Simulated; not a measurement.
How long does r²SCAN take for C5H6BFO?

C5H6BFO (SMILES COC1=C(F)BC=C1) has 14 atoms, and is taken here as neutral and with spin multiplicity 1. A run at the r²SCAN-D4/def2-SVP level (142 basis functions) finished in 3.6 s, on 2 threads of an AMD EPYC 7R43 (Zen 3). Every run below took under ten seconds.

Neighbour distances include: C–F 1.36 Å, C–O 1.34 to 1.41 Å, C–C 1.33 to 1.50 Å, B–C 1.53 to 1.60 Å. Single points, computed with an electronic-structure code. Hardware for each run: 2 threads of an AMD EPYC 7R43 (Zen 3).

Method     Basis                     Energy (hartree)  HOMO–LUMO gap (eV)  Wall time  Notes
r²SCAN-D4  def2-SVP (142 functions)  −393.46008        1.32                3.6 s      no search from other starts
HF         STO-3G (46 functions)     −386.69347        –                   0.51 s

No cost ratio is given, since the runs differ in settings.

The r²SCAN-D4/def2-SVP run was launched with:
    dft run input.yaml --threads 2 --pin off --max-ram 5220MiB --events-out events.jsonl --progress --plain --runs-dir runs

Times are wall-clock times, each measured once on a host shared with other jobs, which makes it rough. The times of the program are those of a development build of December 2026. Unless noted, its times include a search for a lower state from other starts. Results belong to these settings; their convergence is not shown here.
